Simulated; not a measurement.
# Timings for MgLa: PBE and r²SCAN

The system is a periodic cell of composition MgLa. A run at the r²SCAN level (32 atoms, 3×3×3 k mesh) needed 39 s, on 8 threads of an Arm Neoverse V1. Every run below took under a minute.

Cell: 32 atoms, edges of 11.192, 11.192 and 11.233 Å, angles of 119.9°, 119.9° and 90°, 31.21 Å³ per atom. Single point with forces and stress, computed with an electronic-structure code. Settings: plane waves to 420 eV with PAW; a 3×3×3 k mesh; no spin polarisation. PBE took 6.9 s on 8 threads of an AMD EPYC 9R45 (Zen 5). Result: no gap, pressure 0.0 GPa.

Another cell: 32 atoms, edges of 11.206, 11.207 and 11.277 Å, angles of 119.8°, 119.8° and 90°, 31.49 Å³ per atom. Single point with forces and stress, run with an electronic-structure code. Settings: plane waves to 500 eV with PAW; a 3×3×3 k mesh; no spin polarisation. r²SCAN took 39 s on 8 threads of an Arm Neoverse V1. Result: no gap, pressure −0.1 GPa.

The r²SCAN run was launched with `dft run input.yaml --threads 8 --pin off --max-ram 14336MiB --backend cpu --events-out ev --progress --plain --runs-dir out`.

Times are wall-clock times, each measured once on a shared host, where other jobs can slow it. The program was a development build of December 2026, and later builds may differ in speed. The results hold for the settings shown, and need not be converged.
